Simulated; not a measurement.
# C2H5BrClGa: results and run times by method

C2H5BrClGa (SMILES [CH3][Ga-]1([Br])[CH2][Cl+]1) has 10 atoms, and is taken here as neutral and with spin multiplicity 1. A run at the r²SCAN-D4/def2-SVP level (135 basis functions) finished in 6.9 s, on 2 threads of an Intel Xeon at 2.5 GHz (Skylake/Cascade Lake). Every run below took under ten seconds.

Neighbour distances include: Ga–Br 2.30 Å, Ga–Cl 2.48 Å, Ga–C 2.03 Å, C–Cl 1.84 Å. Single points, computed with an electronic-structure code. Each run used 2 threads of an Intel Xeon at 2.5 GHz (Skylake/Cascade Lake).

| Method | Basis | Energy (hartree) | HOMO–LUMO gap (eV) | Wall time | Notes |
| --- | --- | --- | --- | --- | --- |
| r²SCAN-D4 | def2-SVP (135 functions) | −5037.63645 | 5.62 | 6.9 s | no search from other starts |
| HF | STO-3G (60 functions) | −4977.91905 | – | 3.3 s |  |

No ratio is drawn from the two times, since the runs differ in settings.

The r²SCAN-D4/def2-SVP run was launched with `dft run input.yaml --threads 2 --pin off --max-ram 5220MiB --events-out events.jsonl --progress --plain --runs-dir runs`.

Each time is the wall time of a single run on a host shared with other jobs, which makes it rough. The times of the program are those of a development build of December 2026. Unless noted, its times include a search for a lower state from other starts. The results hold for the settings shown, and need not be converged.
